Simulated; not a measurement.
# What r²SCAN and CCSD(T) cost for C6H8SSi

C6H8SSi (SMILES C=Cc1ccc([SiH3])s1) has 16 atoms, and is taken here as neutral and with spin multiplicity 1. A run at the CCSD(T)/def2-SVP level (160 basis functions) took 50 s, on 4 threads of an Arm Neoverse V1.

Neighbour distances include: C–S 1.74 to 1.75 Å, Si–C 1.87 Å, C–C 1.35 to 1.45 Å, Si–H 1.50 Å. Single points, computed with an electronic-structure code. Hardware for each run: 4 threads of an Arm Neoverse V1.

| Method | Basis | Energy (hartree) | Correlation energy (hartree) | Wall time | Notes |
| --- | --- | --- | --- | --- | --- |
| MP2 | def2-TZVPP (382 functions) | −919.65593 | −1.25932 | 17 s | 16 frozen orbitals |
| CCSD(T) | def2-SVP (160 functions) | −919.03996 | −1.13788 | 50 s | 16 frozen orbitals |

No ratio is drawn from the two times, since the runs differ in settings.

Another geometry was used too. Neighbour distances include: C–S 1.73 to 1.74 Å, Si–C 1.87 Å, C–C 1.33 to 1.44 Å, Si–H 1.46 Å. Single point, computed with an electronic-structure code. Settings: def2-SVP (160 functions); no search from other starts. r²SCAN-D4 took 2.8 s on 4 threads of an Arm Neoverse V1. Result: energy −920.53121 hartree.

The CCSD(T)/def2-SVP run was launched with `dft run input.yaml --threads 4 --pin off --max-ram 7830MiB --events-out events.jsonl --progress --plain --runs-dir runs`.

Each time is the wall time of a single run on a shared host, where other jobs can slow it. The times of the program are those of a development build of December 2026. Unless noted, its times include a search for a lower state from other starts. The results hold for the settings shown, and need not be converged.
